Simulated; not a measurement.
How long does PBE0 take for CHCuFLiSi?

CHCuFLiSi has 6 atoms, and is taken here as neutral and with spin multiplicity 3, which need not be its ground state. A run at the PBE0/def2-TZVPD level (194 basis functions) needed 30 s, on 2 threads of an Intel Xeon at 2.5 GHz (Skylake/Cascade Lake). Every run below took under a minute.

Neighbour distances include: Cu–Si 2.32 Å, Cu–F 1.86 Å, Cu–C 1.85 Å, Li–Cu 2.35 Å. Single point, run with an electronic-structure code. Settings: def2-TZVPD (194 functions); unrestricted. PBE0 took 30 s on 2 threads of an Intel Xeon at 2.5 GHz (Skylake/Cascade Lake). Result: energy −2075.59685 hartree.

Another geometry was used too. Neighbour distances include: Cu–Si 2.63 Å, Cu–F 1.92 Å, Cu–C 1.96 Å, Li–Cu 2.74 Å. Single point, computed with an electronic-structure code. Settings: def2-SVP (91 functions); unrestricted; no search from other starts. r²SCAN-D4 took 6.9 s on 2 threads of an Intel Xeon at 2.5 GHz (Skylake/Cascade Lake). Result: energy −2075.51097 hartree.

The PBE0/def2-TZVPD run was launched with:
    dft run input.yaml --threads 2 --pin off --max-ram 4350MiB --events-out events.jsonl --progress --plain --runs-dir runs

Each time is the wall time of a single run on a shared host, where other jobs can slow it. The program was a development build of December 2026, and later builds may differ in speed. Unless noted, its times include a search for a lower state from other starts. Results belong to these settings; their convergence is not shown here.
